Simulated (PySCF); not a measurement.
# C5H12GeSi at 2 levels of theory: results, times and hardware

C5H12GeSi (SMILES CC(C)[SiH2]C#[C][GeH3]) has 19 atoms, and is taken here as neutral and with spin multiplicity 1. An NMR calculation at the PBE0/pcSseg-1 level (210 basis functions) took 35 s in PySCF, on 1 thread of an Arm Neoverse V1.

Neighbour distances include: Ge–C 1.90 Å, Si–C 1.84 to 1.89 Å, C–C 1.22 to 1.53 Å, Ge–H 1.54 Å. NMR calculations, computed with PySCF 2.14.0 (with in-house routines). Settings: pcSseg-1 (210 functions); density fitting. Each run used 1 thread of an Arm Neoverse V1.
- KT3: 48 s; mean C shielding 129.7 ppm, mean H shielding 28.91 ppm, HOMO–LUMO gap 5.39 eV
- PBE0 (continuum solvent, chloroform): 35 s; mean C shielding 127.7 ppm, mean H shielding 28.82 ppm, HOMO–LUMO gap 7.36 eV

No cost ratio is given, since the runs differ in settings.

Each time is the wall time of a single run on a shared host, where other jobs can slow it. Results belong to these settings; their convergence is not shown here.
